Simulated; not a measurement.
C5H3ClN2 at 3 levels of theory: results, times and hardware

C5H3ClN2 (SMILES C#Cc1[nH]ncc1Cl) has 11 atoms, and is taken here as neutral and with spin multiplicity 1. A run at the CCSD(T)/def2-SVP level (131 basis functions) finished in 45 s, on 2 threads of an Intel Xeon at 2.7 GHz.

Neighbour distances include: C–Cl 1.72 Å, N–N 1.33 Å, C–N 1.33 to 1.37 Å, C–C 1.21 to 1.41 Å. Single points, run with an electronic-structure code. Each one ran with 2 threads of an Intel Xeon at 2.7 GHz.

Method   Basis                       Energy (hartree)  Correlation energy (hartree)  Wall time  Notes
MP2      def2-TZVPP (301 functions)  −760.86155        −1.36084                      28 s       12 frozen orbitals
CCSD(T)  def2-SVP (131 functions)    −760.18186        −1.17866                      45 s       12 frozen orbitals

No ratio is drawn from the two times, since the runs differ in settings.

Another geometry was used too. Neighbour distances include: C–Cl 1.71 Å, N–N 1.32 Å, C–N 1.32 to 1.36 Å, C–C 1.20 to 1.40 Å. Single point, computed with an electronic-structure code. Settings: def2-SVP (131 functions); no search from other starts. r²SCAN-D4 took 3.3 s on 2 threads of an Intel Xeon at 2.7 GHz. Result: energy −761.38105 hartree, HOMO–LUMO gap 4.37 eV.

The CCSD(T)/def2-SVP run was launched with:
    dft run input.yaml --threads 2 --pin off --max-ram 5220MiB --events-out events.jsonl --progress --plain --runs-dir runs

Times are wall-clock times, each measured once on a host shared with other jobs, which makes it rough. The times of the program are those of a development build of December 2026. Unless noted, its times include a search for a lower state from other starts. Results belong to these settings; their convergence is not shown here.
